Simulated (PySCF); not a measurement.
# C6H8F2O at 2 levels of theory: results, times and hardware

C6H8F2O (SMILES CC=CC=COC(F)F) has 17 atoms, and is taken here as neutral and with spin multiplicity 1. An NMR calculation at the PBE0/pcSseg-1 level (193 basis functions) needed 30 s in PySCF, on 1 thread of an Intel Xeon Platinum 8375C (Ice Lake). Every run below took under a minute.

Neighbour distances: C–F 1.34 to 1.36 Å, C–O 1.35 to 1.38 Å, C–C 1.33 to 1.49 Å, C–H 1.08 to 1.11 Å. NMR calculations with field gradients, computed with PySCF 2.14.0 (with in-house routines). Settings: density fitting. Each run used 1 thread of an Intel Xeon Platinum 8375C (Ice Lake).

| Method | Basis | Mean C shielding (ppm) | Mean H shielding (ppm) | HOMO–LUMO gap (eV) | Wall time | Notes |
| --- | --- | --- | --- | --- | --- | --- |
| OPBE | cc-pVDZ (166 functions) | 94.8 | 27.18 | 3.92 | 40 s | also a triplet excitation |
| PBE0 | pcSseg-1 (193 functions) | 75.2 | 26.88 | 5.82 | 30 s | continuum solvent, acetone |

No cost ratio is given, since the runs differ in settings.

Times are wall-clock times, each measured once on a host shared with other jobs, which makes it rough. Results belong to these settings; their convergence is not shown here.
